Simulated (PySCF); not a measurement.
How long does PBE0 take for C2H13ClO5Si5?

C2H13ClO5Si5 (SMILES C[SiH]1O[SiH](C)O[SiH](O[SiH3])O[SiH](Cl)O1) has 26 atoms, and is taken here as neutral and with spin multiplicity 1. A run at the PBE0/def2-SVP level (271 basis functions) took 53 s in PySCF, on 1 thread of an Intel Xeon Platinum 8259CL (Cascade Lake). Every run below took under five minutes.

Neighbour distances include: Si–Cl 1.98 Å, Si–O 1.61 to 1.63 Å, Si–C 1.89 Å, Si–H 1.44 to 1.46 Å. NMR calculation, computed with PySCF 2.14.0 (with in-house routines). Settings: pcSseg-1 (328 functions); density fitting; continuum solvent, acetonitrile. WP04 took 2.9 min on 1 thread of an Intel Xeon Platinum 8259CL (Cascade Lake). Result: mean C shielding 174.2 ppm, mean H shielding 29.54 ppm, HOMO–LUMO gap 8.36 eV.

The geometry is the same as above. Single point, computed with PySCF 2.14.0 (with in-house routines). Settings: def2-SVP (271 functions); density fitting; continuum solvent, acetonitrile. PBE0 took 53 s on 1 thread of an Intel Xeon Platinum 8259CL (Cascade Lake). Result: energy −2366.14360 hartree, HOMO–LUMO gap 8.87 eV, dipole 1.80 D.

Each time is the wall time of a single run on a shared host, where other jobs can slow it. The results hold for the settings shown, and need not be converged.
